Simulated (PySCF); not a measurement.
# The cost of calculations on C4H10Si

C4H10Si (SMILES CC[SiH]1CC1) has 15 atoms, and is taken here as neutral and with spin multiplicity 1. A run at the PBE0/def2-SVP level (124 basis functions) needed 70 s in PySCF, on 1 thread of an Intel Xeon at 2.7 GHz. Every run below took under five minutes.

Neighbour distances: Si–C 1.88 to 1.90 Å, C–C 1.53 to 1.54 Å, Si–H 1.46 Å, C–H 1.08 to 1.09 Å. Single points with forces, computed with PySCF 2.14.0. Each run used 1 thread of an Intel Xeon at 2.7 GHz.

| Method | Basis | Energy (hartree) | HOMO–LUMO gap (eV) | Dipole (D) | Wall time | Notes |
| --- | --- | --- | --- | --- | --- | --- |
| PBE | 6-311+G** (178 functions) | −447.57180 | 5.01 | 0.77 | 2.2 min |  |
| HF | def2-SVP (124 functions) | −445.98078 | 13.43 | 0.98 | 22 s |  |
| B3LYP | 6-31G* (99 functions) | −447.90484 | 7.13 | 0.70 | 58 s | Cartesian functions |
| PBE0 | def2-SVP (124 functions) | −447.37858 | 7.61 | 0.80 | 70 s |  |

At the same numerical settings on the same kind of machine, PBE0/def2-SVP took about 3.2 times as long as HF/def2-SVP. No ratio to HF/def2-SVP is drawn for B3LYP/6-31G*, since the runs differ in settings.

The PBE0/def2-SVP run was launched with `OMP_NUM_THREADS=1 python input.py`.

Times are wall-clock times, each measured once on a host shared with other jobs, which makes it rough. Results belong to these settings; their convergence is not shown here.
